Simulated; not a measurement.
# What r²SCAN and B2PLYP cost for ZnBH2Cl

ZnBH2Cl (SMILES Cl[BH][ZnH]) has 5 atoms, and is taken here as neutral and with spin multiplicity 3, which need not be its ground state. A run at the B2PLYP/def2-mTZVP level (80 basis functions) needed 3.4 s, on 2 threads of an Arm Neoverse V1. Every run below took under ten seconds.

Neighbour distances: Zn–B 2.08 Å, B–Cl 1.75 Å, Zn–H 1.55 Å, B–H 1.20 Å. Single point with forces, run with an electronic-structure code. Settings: def2-mTZVP (80 functions); unrestricted. B2PLYP (11 frozen orbitals) took 3.4 s on 2 threads of an Arm Neoverse V1. Result: energy −2265.08493 hartree.

Another geometry was used too. Neighbour distances: Zn–B 2.06 Å, B–Cl 1.77 Å, Zn–H 1.55 Å, B–H 1.21 Å. Single point, run with an electronic-structure code. Settings: def2-SVP (73 functions); unrestricted; no search from other starts. r²SCAN-D4 took 1.6 s on 2 threads of an Arm Neoverse V2. Result: energy −2265.06920 hartree.

The B2PLYP/def2-mTZVP run was launched with `dft run in.yaml --threads 2 --pin off --events-out ev --progress --plain --max-ram 4352MiB`.

Times are wall-clock times, each measured once on a host shared with other jobs, which makes it rough. The times of the program are those of a development build of December 2026. Unless noted, its times include a search for a lower state from other starts. The results hold for the settings shown, and need not be converged.
